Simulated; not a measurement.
# How long does PBE0 take for C32H26S2?

C32H26S2 has 60 atoms, and is taken here with a charge of +1 and with spin multiplicity 2. A run at the PBE0-D4/def2-SVP level (614 basis functions) took 12 s, on one NVIDIA H100 GPU and 2 threads of an AMD EPYC 7R13 (Zen 3).

Neighbour distances: C–S 1.76 to 1.77 Å, C–C 1.36 to 1.46 Å, S–H 1.36 Å, C–H 1.10 Å. Single points, run with an electronic-structure code. Settings: def2-SVP (614 functions); unrestricted; no search from other starts; density fitting. Each one ran with one NVIDIA H100 GPU and 2 threads of an AMD EPYC 7R13 (Zen 3).

| Method | Energy (hartree) | Wall time | Notes |
| --- | --- | --- | --- |
| PBE-D4 | −2028.23488 | 7.0 s | started from an earlier run |
| PBE0-D4 | −2028.38947 | 12 s |  |

No cost ratio is given, since the runs differ in settings.

The PBE0-D4 run was launched with `dft run in.yaml --threads 2 --pin off --events-out ev --progress --plain --max-ram 20480MiB --backend cuda --devices 0, --max-vram 18GiB`.

Each time is the wall time of a single run on a shared host, where other jobs can slow it. Other jobs may have used the GPU too. The program was a development build of December 2026, and later builds may differ in speed. The results hold for the settings shown, and need not be converged.
